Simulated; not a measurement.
Timings for C6H7OS: r²SCAN, CCSD(T) and more

C6H7OS (SMILES COc1cc[s+]cc1) has 15 atoms, and is taken here with a charge of +1 and with spin multiplicity 1. A run at the CCSD(T)/def2-SVP level (151 basis functions) needed 56 s, on 2 threads of an Intel Xeon at 2.7 GHz. Every run below took under a minute.

Neighbour distances: C–S 1.70 to 1.71 Å, C–O 1.31 to 1.44 Å, C–C 1.37 to 1.42 Å, C–H 1.09 to 1.10 Å. Single points, run with an electronic-structure code. Each one ran with 2 threads of an Intel Xeon at 2.7 GHz.

Method   Basis                       Energy (hartree)  Correlation energy (hartree)  Wall time  Notes
MP2      def2-TZVPP (357 functions)  −704.89781        −1.34449                      31 s       12 frozen orbitals
CCSD(T)  def2-SVP (151 functions)    −704.25771        −1.19405                      56 s       12 frozen orbitals

No ratio is drawn from the two times, since the runs differ in settings.

Another geometry was used too. Neighbour distances: C–S 1.70 Å, C–O 1.31 to 1.42 Å, C–C 1.36 to 1.42 Å, C–H 1.08 to 1.09 Å. Single point, run with an electronic-structure code. Settings: def2-SVP (151 functions); no search from other starts. r²SCAN-D4 took 3.0 s on 2 threads of an Intel Xeon at 2.7 GHz. Result: energy −705.44611 hartree.

The CCSD(T)/def2-SVP run was launched with:
    dft run input.yaml --threads 2 --pin off --max-ram 5220MiB --events-out events.jsonl --progress --plain --runs-dir runs

Each time is the wall time of a single run on a shared host, where other jobs can slow it. The times of the program are those of a development build of December 2026. Unless noted, its times include a search for a lower state from other starts. Results belong to these settings; their convergence is not shown here.
